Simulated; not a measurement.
# The cost of calculations on Hf2

Hf2 has 2 atoms, and is taken here as neutral and with spin multiplicity 1. A run at the CCSDTQ/def2-SVP level (64 basis functions) took 46 s, on one NVIDIA H100 GPU and 2 threads of an AMD EPYC 7R13 (Zen 3). Every run below took under ten minutes.

Neighbour distances: Hf–Hf 2.57 Å. Single points, run with an electronic-structure code. Settings: core potential.

| Method | Basis | Energy (hartree) | Correlation energy (hartree) | Wall time | Hardware | Notes |
| --- | --- | --- | --- | --- | --- | --- |
| PBE | def2-TZVPP (112 functions) | −95.83603 | – | 2.3 min | 1 thread, AMD EPYC 7R13 (Zen 3) | unrestricted |
| B97M-V | def2-TZVPP (112 functions) | −95.78043 | – | 6.5 min | 1 thread, AMD EPYC 7R13 (Zen 3) | unrestricted |
| r²SCAN | def2-TZVPP (112 functions) | −95.82195 | – | 6.5 min | 1 thread, AMD EPYC 7R13 (Zen 3) | unrestricted |
| HF | def2-TZVPP (112 functions) | −94.71307 | – | 79 s | 1 thread, AMD EPYC 7R13 (Zen 3) | unrestricted |
| B3LYP | def2-TZVPP (112 functions) | −95.82225 | – | 2.1 min | 1 thread, AMD EPYC 7R13 (Zen 3) | unrestricted |
| PBE0 | def2-TZVPP (112 functions) | −95.75444 | – | 2.9 min | 1 thread, AMD EPYC 7R13 (Zen 3) | unrestricted |
| ωB97M-V | def2-TZVPP (112 functions) | −95.61456 | – | 2.0 min | 1 thread, AMD EPYC 7R13 (Zen 3) | unrestricted |
| B2PLYP | def2-TZVPP (112 functions) | −95.44844 | – | 2.0 min | 1 thread, AMD EPYC 7R13 (Zen 3) | 8 frozen orbitals; unrestricted |
| RPA@PBE | def2-TZVPP (112 functions) | −95.04617 | −0.38658 | 4.2 min | 1 thread, AMD EPYC 7R13 (Zen 3) | 8 frozen orbitals; unrestricted |
| CCSD(T) | def2-TZVPP (112 functions) | −94.93225 | −0.23643 | 11 s | 1 thread, AMD EPYC 7R13 (Zen 3) | 8 frozen orbitals |
| CCSDT(Q) | def2-TZVPP (112 functions) | −94.93651 | −0.24068 | 16 s | 1 × NVIDIA H100 + 2 threads, AMD EPYC 7R13 (Zen 3) | 8 frozen orbitals |
| CCSDTQ | def2-SVP (64 functions) | −94.87052 | −0.20511 | 46 s | 1 × NVIDIA H100 + 2 threads, AMD EPYC 7R13 (Zen 3) | 8 frozen orbitals |

No ratio to PBE/def2-TZVPP is drawn for the higher levels, because of different hardware or settings or searches for a lower state. ⟨S²⟩ of the unrestricted determinant reaches 2.70, against 0.00 for a pure spin state. CCSDT(Q)/def2-TZVPP lies 4.26 millihartree below CCSD(T)/def2-TZVPP. The T1 diagnostic reaches 0.057, so coupled cluster is less dependable here than usual. A busy host probably lengthened the run of CCSDTQ/def2-SVP.

The CCSDTQ/def2-SVP run was launched with `dft run in.yaml --threads 2 --pin off --events-out ev --progress --plain --max-ram 15360MiB --backend cuda --devices 0, --max-vram 18GiB`.

Each time is the wall time of a single run on a shared host, where other jobs can slow it. Other jobs may have used the GPU too. The times of the program are those of a development build of December 2026. Unless noted, its times include a search for a lower state from other starts. The results hold for the settings shown, and need not be converged.
